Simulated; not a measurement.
# What r²SCAN and CCSD(T) cost for CFS2

CFS2 (SMILES FC#S[S-]) has 4 atoms, and is taken here with a charge of −1 and with spin multiplicity 1. A run at the CCSD(T)/def2-SVPD level (97 basis functions) needed 14 s, on 1 thread of an AMD EPYC 7R43 (Zen 3).

Neighbour distances: S–S 2.04 Å, C–S 1.67 Å, C–F 1.35 Å. Single points, run with an electronic-structure code. Hardware for each run: 1 thread of an AMD EPYC 7R43 (Zen 3).
- PBE0 (def2-TZVPD, 169 functions; also forces): 8.1 s; energy −933.99213 hartree, HOMO–LUMO gap 4.49 eV
- MP2 (def2-TZVPPD, 179 functions; 12 frozen orbitals): 7.8 s; energy −933.16278 hartree, correlation energy −0.75359 hartree
- CCSD(T) (def2-SVPD, 97 functions; 12 frozen orbitals): 14 s; energy −932.63197 hartree, correlation energy −0.65903 hartree

No ratio to PBE0/def2-TZVPD is drawn for MP2/def2-TZVPPD or CCSD(T)/def2-SVPD, since the runs differ in settings.

Another geometry was used too. Neighbour distances: S–S 2.00 Å, C–S 1.66 Å, C–F 1.37 Å. Single point, run with an electronic-structure code. Settings: def2-SVPD (97 functions); no search from other starts. r²SCAN-D4 took 1.8 s on 1 thread of an AMD EPYC 7R43 (Zen 3). Result: energy −933.86836 hartree.

The CCSD(T)/def2-SVPD run was launched with `dft run input.yaml --threads 1 --pin off --max-ram 2610MiB --events-out events.jsonl --progress --plain --runs-dir runs`.

Each time is the wall time of a single run on a host shared with other jobs, which makes it rough. The program was a development build of December 2026, and later builds may differ in speed. Unless noted, its times include a search for a lower state from other starts. The results hold for the settings shown, and need not be converged.
